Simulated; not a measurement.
# C5H6O2Se at 2 levels of theory: results, times and hardware

C5H6O2Se (SMILES COC1=CC(=O)C[Se]1) has 14 atoms, and is taken here as neutral and with spin multiplicity 1. A run at the r²SCAN-D4/def2-SVP level (160 basis functions) took 2.1 s, on 4 threads of an Intel Xeon Platinum 8259CL (Cascade Lake). Every run below took under ten seconds.

Neighbour distances: C–Se 1.89 to 1.95 Å, C–O 1.21 to 1.42 Å, C–C 1.35 to 1.53 Å, C–H 1.08 to 1.09 Å. Single points, computed with an electronic-structure code. Each run used 4 threads of an Intel Xeon Platinum 8259CL (Cascade Lake).
- r²SCAN-D4 (def2-SVP, 160 functions; no search from other starts): 2.1 s; energy −2745.38150 hartree
- HF (STO-3G, 59 functions): 0.46 s; energy −2711.73292 hartree

No ratio is drawn from the two times, since the runs differ in settings.

The r²SCAN-D4/def2-SVP run was launched with `dft run input.yaml --threads 4 --pin off --max-ram 7830MiB --events-out events.jsonl --progress --plain --runs-dir runs`.

Times are wall-clock times, each measured once on a shared host, where other jobs can slow it. The program was a development build of December 2026, and later builds may differ in speed. Unless noted, its times include a search for a lower state from other starts. The results hold for the settings shown, and need not be converged.
